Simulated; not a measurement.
# The cost of calculations on C2H10BNSi2

C2H10BNSi2 (SMILES B[SiH](C=C)N[SiH3]) has 16 atoms, and is taken here as neutral and with spin multiplicity 1. A run at the r²SCAN-D4/def2-SVP level (142 basis functions) finished in 3.9 s, on 2 threads of an Arm Neoverse V2. Every run below took under ten seconds.

Neighbour distances include: Si–N 1.72 to 1.75 Å, Si–C 1.90 Å, B–Si 1.96 Å, C–C 1.32 Å. Single points, run with an electronic-structure code. Each run used 2 threads of an Arm Neoverse V2.

| Method | Basis | Energy (hartree) | HOMO–LUMO gap (eV) | Wall time | Notes |
| --- | --- | --- | --- | --- | --- |
| r²SCAN-D4 | def2-SVP (142 functions) | −740.32178 | 2.75 | 3.9 s | no search from other starts |
| HF | STO-3G (48 functions) | −729.92587 | – | 0.28 s |  |

No ratio is drawn from the two times, since the runs differ in settings.

The r²SCAN-D4/def2-SVP run was launched with `dft run input.yaml --threads 2 --pin off --max-ram 5220MiB --events-out events.jsonl --progress --plain --runs-dir runs`.

Each time is the wall time of a single run on a host shared with other jobs, which makes it rough. The times of the program are those of a development build of December 2026. Unless noted, its times include a search for a lower state from other starts. Results belong to these settings; their convergence is not shown here.
